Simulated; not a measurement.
# How long does CCSD(T) take for BSiH2O?

BSiH2O has 5 atoms, and is taken here as neutral and with spin multiplicity 2. A run at the CCSD(T)/def2-TZVPP level (132 basis functions) took 19 s, on 2 threads of an Intel Xeon Platinum 8259CL (Cascade Lake). Every run below took under a minute.

Neighbour distances include: B–Si 1.86 Å, B–O 1.33 Å, Si–H 1.71 Å, O–H 0.96 Å. Single points, run with an electronic-structure code. Settings: def2-TZVPP (132 functions); unrestricted. Hardware for each run: 2 threads of an Intel Xeon Platinum 8259CL (Cascade Lake).

| Method | Energy (hartree) | Correlation energy (hartree) | Wall time | Notes |
| --- | --- | --- | --- | --- |
| PBE-D4 | −390.50270 | – | 1.7 s |  |
| r²SCAN-D4 | −390.68607 | – | 3.4 s |  |
| B3LYP-D4 | −390.79523 | – | 2.3 s |  |
| PBE0-D4 | −390.52990 | – | 2.3 s |  |
| ωB97M-V | −390.70960 | – | 6.5 s |  |
| CCSD(T) | −390.11669 | −0.47170 | 19 s | 7 frozen orbitals |

No ratio to PBE-D4 is drawn for the higher levels, because of different settings or searches for a lower state.

The CCSD(T) run was launched with `dft run in.yaml --threads 2 --pin off --events-out ev --progress --plain --max-ram 4352MiB`.

Each time is the wall time of a single run on a shared host, where other jobs can slow it. The times of the program are those of a development build of December 2026. Unless noted, its times include a search for a lower state from other starts. The results hold for the settings shown, and need not be converged.
